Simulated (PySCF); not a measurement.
# Timings for C5H7Br: KT3 and PBE0

C5H7Br (SMILES BrC1C=CCC1) has 13 atoms, and is taken here as neutral and with spin multiplicity 1. A TDDFT calculation at the PBE0/def2-SVPD level (197 basis functions) needed 50 s in PySCF, on 1 thread of an Arm Neoverse N1.

Neighbour distances: C–Br 2.00 Å, C–C 1.32 to 1.54 Å, C–H 1.08 to 1.09 Å. TDDFT calculation with polarisability and fields on a grid, computed with PySCF 2.14.0 (with in-house routines). Settings: def2-SVPD (197 functions); density fitting; continuum solvent, tetrahydrofuran. PBE0 (6 singlets) took 50 s on 1 thread of an Arm Neoverse N1. Result: lowest singlet excitation 5.52 eV, HOMO–LUMO gap 6.51 eV.

The geometry is the same as above. NMR calculation with field gradients and fields on a grid, run with PySCF 2.14.0 (with in-house routines). Settings: pcSseg-1 (161 functions); density fitting; continuum solvent, tetrahydrofuran. KT3 took 34 s on 1 thread of an Arm Neoverse N1. Result: mean C shielding 101.9 ppm, mean H shielding 27.67 ppm, HOMO–LUMO gap 4.61 eV.

Times are wall-clock times, each measured once on a shared host, where other jobs can slow it. The results hold for the settings shown, and need not be converged.
